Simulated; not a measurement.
# Cd8Te9: results and run times by method

Cd8Te9 has 17 atoms, and is taken here with a charge of −1 and with spin multiplicity 2. A run at the PBE0-D4/def2-SVP level (482 basis functions) finished in 6.5 s, on one NVIDIA H100 GPU and 2 threads of an AMD EPYC 7R13 (Zen 3), building on an earlier run.

Neighbour distances: Te–Te 2.88 Å, Cd–Te 2.65 to 3.52 Å, Cd–Cd 3.21 to 3.55 Å. Single points, run with an electronic-structure code. Settings: def2-SVP (482 functions); unrestricted; no search from other starts; density fitting; core potential; started from an earlier run. Hardware for each run: one NVIDIA H100 GPU and 2 threads of an AMD EPYC 7R13 (Zen 3).
- BLYP-D4: 5.5 s; energy −3754.05844 hartree
- PBE-D4 (also forces): 7.5 s; energy −3754.82624 hartree
- r²SCAN-D4: 8.0 s; energy −3756.24218 hartree
- PBE0-D4: 6.5 s; energy −3754.92214 hartree

No ratio to PBE-D4 is drawn for r²SCAN-D4 or PBE0-D4, since the runs differ in settings.

The PBE0-D4 run was launched with `dft run in.yaml --threads 2 --pin off --events-out ev --progress --plain --max-ram 22528MiB --backend cuda --devices 0, --max-vram 18GiB`.

Each time is the wall time of a single run on a host shared with other jobs, which makes it rough. Other jobs may have used the GPU too. The times of the program are those of a development build of December 2026. The results hold for the settings shown, and need not be converged.
